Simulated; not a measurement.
# The cost of calculations on CH5FNSi

CH5FNSi (SMILES FC[NH+]=[SiH2]) has 9 atoms, and is taken here with a charge of +1 and with spin multiplicity 1. A run at the r²SCAN-D4/def2-SVP level (85 basis functions) took 2.2 s, on 2 threads of an AMD EPYC 7R43 (Zen 3).

Neighbour distances include: Si–N 1.68 Å, C–F 1.36 Å, C–N 1.45 Å, Si–H 1.45 Å. Single points, computed with an electronic-structure code. Each one ran with 2 threads of an AMD EPYC 7R43 (Zen 3).

| Method | Basis | Energy (hartree) | HOMO–LUMO gap (eV) | Wall time | Notes |
| --- | --- | --- | --- | --- | --- |
| r²SCAN-D4 | def2-SVP (85 functions) | −484.54429 | 4.26 | 2.2 s | no search from other starts |
| HF | STO-3G (29 functions) | −477.50654 | – | 0.24 s |  |

No cost ratio is given, since the runs differ in settings.

The r²SCAN-D4/def2-SVP run was launched with `dft run input.yaml --threads 2 --pin off --max-ram 4350MiB --events-out events.jsonl --progress --plain --runs-dir runs`.

Times are wall-clock times, each measured once on a host shared with other jobs, which makes it rough. The program was a development build of December 2026, and later builds may differ in speed. Unless noted, its times include a search for a lower state from other starts. Results belong to these settings; their convergence is not shown here.
